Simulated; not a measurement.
# Timings for C3H6O3S: r²SCAN, CCSD(T) and more

C3H6O3S (SMILES CS(=O)CC(=O)O) has 13 atoms, and is taken here as neutral and with spin multiplicity 1. A run at the CCSD(T)/def2-SVP level (132 basis functions) finished in 25 s, on 4 threads of an Arm Neoverse V1. Every run below took under a minute.

Neighbour distances include: S–O 1.51 Å, C–S 1.84 to 1.89 Å, C–O 1.21 to 1.34 Å, C–C 1.51 Å. Single points, run with an electronic-structure code. Each one ran with 4 threads of an Arm Neoverse V1.

| Method | Basis | Energy (hartree) | Correlation energy (hartree) | HOMO–LUMO gap (eV) | Dipole (D) | Wall time | Notes |
| --- | --- | --- | --- | --- | --- | --- | --- |
| PBE0 | def2-SVPD (204 functions) | −740.90095 | – | 6.04 | 3.17 | 5.4 s | also forces |
| MP2 | def2-TZVPP (312 functions) | −740.73404 | −1.39006 | – | – | 7.2 s | 11 frozen orbitals |
| CCSD(T) | def2-SVP (132 functions) | −739.95196 | −1.18451 | – | – | 25 s | 11 frozen orbitals |

No ratio to PBE0/def2-SVPD is drawn for MP2/def2-TZVPP or CCSD(T)/def2-SVP, since the runs differ in settings.

Another geometry was used too. Neighbour distances include: S–O 1.46 Å, C–S 1.84 to 1.89 Å, C–O 1.21 to 1.33 Å, C–C 1.49 Å. Single point, run with an electronic-structure code. Settings: def2-SVP (132 functions); no search from other starts. r²SCAN-D4 took 1.7 s on 4 threads of an Arm Neoverse V1. Result: energy −741.17066 hartree.

The CCSD(T)/def2-SVP run was launched with `dft run input.yaml --threads 4 --pin off --max-ram 7830MiB --events-out events.jsonl --progress --plain --runs-dir runs`.

Times are wall-clock times, each measured once on a host shared with other jobs, which makes it rough. The program was a development build of December 2026, and later builds may differ in speed. Unless noted, its times include a search for a lower state from other starts. Results belong to these settings; their convergence is not shown here.
